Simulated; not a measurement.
# AlAs2 at 4 levels of theory: results, times and hardware

AlAs2 has 3 atoms, and is taken here as neutral and with spin multiplicity 2. A run at the CCSD(T)/def2-TZVPPD level (156 basis functions) took 47 s, on 4 threads of an Arm Neoverse V1, building on an earlier run. Every run below took under a minute.

Neighbour distances: As–As 2.30 Å, Al–As 2.55 Å. Single points, run with an electronic-structure code. Settings: unrestricted; no search from other starts; started from an earlier run. Hardware for each run: 4 threads of an Arm Neoverse V1.
- PBE-D4 (def2-TZVPD, 151 functions): 9.5 s; energy −4713.39410 hartree
- r²SCAN-D4 (def2-TZVPD, 151 functions): 22 s; energy −4714.13939 hartree
- PBE0-D4 (def2-TZVPD, 151 functions): 13 s; energy −4713.53250 hartree
- CCSD(T) (def2-TZVPPD, 156 functions; 23 frozen orbitals): 47 s; energy −4710.92019 hartree, correlation energy −0.58820 hartree

No ratio to PBE-D4/def2-TZVPD is drawn for r²SCAN-D4/def2-TZVPD, PBE0-D4/def2-TZVPD or CCSD(T)/def2-TZVPPD, because of different settings or a start from an earlier run. ⟨S²⟩ of the unrestricted determinant reaches 1.38, against 0.75 for a pure spin state. The T1 diagnostic reaches 0.062, so coupled cluster is less dependable here than usual.

The CCSD(T)/def2-TZVPPD run was launched with `dft run in.yaml --threads 4 --pin off --events-out ev --progress --plain --max-ram 3916MiB`.

Times are wall-clock times, each measured once on a host shared with other jobs, which makes it rough. The program was a development build of December 2026, and later builds may differ in speed. Results belong to these settings; their convergence is not shown here.
